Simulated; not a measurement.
# Timings for Ga2H2O2I4: PBE, CCSD(T) and more

Ga2H2O2I4 has 10 atoms, and is taken here as neutral and with spin multiplicity 1. A run at the CCSD(T)/def2-SVP level (206 basis functions) needed 11 s, on one NVIDIA H100 GPU and 2 threads of an AMD EPYC 7R13 (Zen 3), building on an earlier run. Every run below took under a minute.

Neighbour distances: Ga–I 2.49 to 2.51 Å, Ga–Ga 2.98 Å, Ga–O 1.97 Å, O–H 0.98 Å. Single points, run with an electronic-structure code. Settings: no search from other starts.

| Method | Basis | Energy (hartree) | Correlation energy (hartree) | HOMO–LUMO gap (eV) | Dipole (D) | Wall time | Hardware | Notes |
| --- | --- | --- | --- | --- | --- | --- | --- | --- |
| PBE-D4 | def2-TZVP (370 functions) | −5191.84633 | – | 3.56 | – | 4.1 s | 1 × NVIDIA H100 + 2 threads, AMD EPYC 7R13 (Zen 3) | core potential; started from an earlier run |
| r²SCAN-D4 | def2-TZVP (370 functions) | −5193.00672 | – | 4.09 | – | 4.4 s | 1 × NVIDIA H100 + 2 threads, AMD EPYC 7R13 (Zen 3) | core potential; started from an earlier run |
| HF | STO-3G (156 functions) | −31353.81390 | – | 13.06 | – | 10 s | 2 threads, AMD EPYC 7R13 (Zen 3) |  |
| B3LYP-D4 | def2-TZVP (370 functions) | −5193.12295 | – | 4.97 | – | 7.0 s | 1 × NVIDIA H100 + 2 threads, AMD EPYC 7R13 (Zen 3) | core potential; started from an earlier run |
| PBE0-D4 | def2-TZVP (370 functions) | −5192.02975 | – | 5.51 | 1.09 | 10 s | 1 × NVIDIA H100 + 2 threads, AMD EPYC 7R13 (Zen 3) | core potential; started from an earlier run; also forces |
| PBE-QIDH | def2-TZVP (370 functions) | −5190.72039 | – | – | – | 7.5 s | 1 × NVIDIA H100 + 2 threads, AMD EPYC 7R13 (Zen 3) | 36 frozen orbitals; core potential; started from an earlier run |
| MP2 | def2-TZVP (370 functions) | −5187.37890 | −2.90305 | – | – | 3.4 s | 1 × NVIDIA H100 + 2 threads, AMD EPYC 7R13 (Zen 3) | 36 frozen orbitals; core potential; started from an earlier run |
| RPA@PBE | def2-TZVP (370 functions) | −5188.14357 | −3.79985 | – | – | 5.0 s | 1 × NVIDIA H100 + 2 threads, AMD EPYC 7R13 (Zen 3) | 36 frozen orbitals; core potential; started from an earlier run |
| CCSD(T) | def2-SVP (206 functions) | −5185.07211 | −1.31510 | – | – | 11 s | 1 × NVIDIA H100 + 2 threads, AMD EPYC 7R13 (Zen 3) | 36 frozen orbitals; core potential; started from an earlier run |

No ratio to PBE-D4/def2-TZVP is drawn for the higher levels, because of different settings or a start from an earlier run.

The CCSD(T)/def2-SVP run was launched with `dft run in.yaml --threads 2 --pin off --events-out ev --progress --plain --max-ram 22528MiB --backend cuda --devices 0, --max-vram 18GiB`.

Times are wall-clock times, each measured once on a shared host, where other jobs can slow it. Other jobs may have used the GPU too. The program was a development build of December 2026, and later builds may differ in speed. The results hold for the settings shown, and need not be converged.
